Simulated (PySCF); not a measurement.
# C9H16O2 at 2 levels of theory: results, times and hardware

C9H16O2 (SMILES CCC(C=O)CC(C=O)CC) has 27 atoms, and is taken here as neutral and with spin multiplicity 1. An NMR calculation at the PBE0/pcSseg-1 level (267 basis functions) took 75 s in PySCF, on 1 thread of an Arm Neoverse V1. Every run below took under five minutes.

Neighbour distances: C–O 1.20 Å, C–C 1.51 to 1.54 Å, C–H 1.09 to 1.11 Å. NMR calculations, run with PySCF 2.14.0 (with in-house routines). Settings: density fitting. Each one ran with 1 thread of an Arm Neoverse V1.

| Method | Basis | Mean C shielding (ppm) | Mean H shielding (ppm) | HOMO–LUMO gap (eV) | Wall time |
| --- | --- | --- | --- | --- | --- |
| BLYP | def2-SVP (234 functions) | 120.0 | 29.41 | 3.69 | 85 s |
| PBE0 | pcSseg-1 (267 functions) | 115.0 | 29.27 | 6.44 | 75 s |

No ratio is drawn from the two times, since the runs differ in settings.

Times are wall-clock times, each measured once on a host shared with other jobs, which makes it rough. The results hold for the settings shown, and need not be converged.
